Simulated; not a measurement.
# Ge2SiH at 12 levels of theory: results, times and hardware

Ge2SiH has 4 atoms, and is taken here with a charge of +1 and with spin multiplicity 3, which need not be its ground state. A run at the CCSDT(Q)/cc-pVDZ level (77 basis functions) needed 5.3 min, on 1 thread of an Arm Neoverse V1.

Neighbour distances: Ge–Ge 2.40 Å, Ge–Si 2.33 Å, Si–H 1.54 Å. Single points, run with an electronic-structure code. Each run used 1 thread of an Arm Neoverse V1.

| Method | Basis | Energy (hartree) | Correlation energy (hartree) | Wall time | Notes |
| --- | --- | --- | --- | --- | --- |
| BLYP | cc-pVDZ (77 functions) | −4443.81366 | – | 14 s | unrestricted |
| PBE | cc-pVDZ (77 functions) | −4442.90916 | – | 13 s | unrestricted |
| r²SCAN | cc-pVDZ (77 functions) | −4443.62007 | – | 41 s | unrestricted; also forces |
| HF | cc-pVDZ (77 functions) | −4439.86109 | – | 28 s | unrestricted |
| B3LYP | cc-pVDZ (77 functions) | −4443.79036 | – | 17 s | unrestricted |
| CAM-B3LYP | cc-pVDZ (77 functions) | −4443.90703 | – | 15 s | unrestricted |
| ωB97M-V | cc-pVDZ (77 functions) | −4443.42785 | – | 48 s | unrestricted; also forces |
| B2PLYP | cc-pVDZ (77 functions) | −4442.71723 | – | 13 s | 33 frozen orbitals; unrestricted |
| MP2 | STO-3G (46 functions) | −4423.57034 | −0.08271 | 6.5 s | no frozen orbitals; restricted open-shell; scalar-relativistic |
| RPA@PBE | cc-pVDZ (77 functions) | −4440.21252 | −0.40662 | 20 s | 33 frozen orbitals; unrestricted |
| CCSD(T) | cc-pVDZ (77 functions) | −4440.10787 | −0.25227 | 76 s | 33 frozen orbitals; restricted open-shell; also forces |
| CCSDT(Q) | cc-pVDZ (77 functions) | −4440.11156 | −0.25047 | 5.3 min | 33 frozen orbitals; unrestricted |

No ratio to PBE/cc-pVDZ is drawn for the higher levels, because of different settings or searches for a lower state. ⟨S²⟩ of the unrestricted determinant reaches 2.24, against 2.00 for a pure spin state. The T1 diagnostic reaches 0.076, so coupled cluster is less dependable here than usual.

The CCSDT(Q)/cc-pVDZ run was launched with `dft run in.yaml --threads 1 --pin off --events-out ev --progress --plain --max-ram 2393MiB`.

Each time is the wall time of a single run on a host shared with other jobs, which makes it rough. The times of the program are those of a development build of December 2026. Unless noted, its times include a search for a lower state from other starts. Results belong to these settings; their convergence is not shown here.
